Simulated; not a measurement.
The cost of calculations on Ca3P2

The system is a crystal of composition Ca3P2. A run at the r²SCAN level (10 atoms, 6×6×6 k mesh) needed 33 s, on 1 thread of an Intel Xeon 6975P-C (Granite Rapids).

Cell: 10 atoms, space group R-3c, edges of 7.599 Å, angles of 57.3°, 29.08 Å³ per atom. Single points with forces and stress, run with an electronic-structure code. Settings: a 6×6×6 k mesh; no spin polarisation. Each run used 1 thread of an Intel Xeon 6975P-C (Granite Rapids).

Method  Basis        Gap (eV)  Pressure (GPa)  Largest force (eV/Å)  Wall time  Notes
PBE     PAW, 420 eV  1.52      0.0             0.002                 2.3 min    also bands on a path, DOS, Bader charges, populations and fields on a grid
r²SCAN  PAW, 500 eV  1.96      −0.1            0.010                 33 s

No cost ratio is given, since the runs differ in settings.

The r²SCAN run was launched with:
    dft run input.yaml --threads 1 --pin off --max-ram 2560MiB --backend cpu --events-out ev --progress --plain --runs-dir out

Times are wall-clock times, each measured once on a shared host, where other jobs can slow it. The times of the program are those of a development build of December 2026. Gaps are read on the k mesh, which can miss the band edges. Results belong to these settings; their convergence is not shown here.
